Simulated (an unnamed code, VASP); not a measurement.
# NaCNO: results and run times by method

The system is a crystal of composition NaCNO. A run at the RPA@PBE level (4 atoms, 4×4×4 k mesh) finished in 10 min in the unnamed code, on one NVIDIA H100 GPU and 2 threads of an AMD EPYC 7R13 (Zen 3).

Cell: 4 atoms, space group R3m, edges of 5.428 Å, angles of 38.5°, 13.93 Å³ per atom. Single point with fields on a grid, run with the unnamed code. Settings: plane waves to 1240 eV with norm-conserving potentials; a 4×4×4 k mesh; no spin polarisation. RPA@PBE (response to 288 eV, extrapolated) took 10 min on one NVIDIA H100 GPU and 2 threads of an AMD EPYC 7R13 (Zen 3). Result: correlation energy −9.334 eV/atom.

Another cell: 4 atoms, space group R3m, edges of 5.491 Å, angles of 39.1°, 14.79 Å³ per atom. Single point with forces and stress, run with VASP 6.6.1. Settings: plane waves to 520 eV with PAW (C, N, Na_pv, O); an 8×8×8 k mesh; no spin polarisation; PBE. Result: gap 4.43 eV, pressure 0.1 GPa, largest force 0.054 eV/Å.

Times are wall-clock times, each measured once on a shared host, where other jobs can slow it. Other jobs may have used the GPU too. The times of the unnamed code are those of a development build of December 2026. Gaps are read on the k mesh, which can miss the band edges. The results hold for the settings shown, and need not be converged.
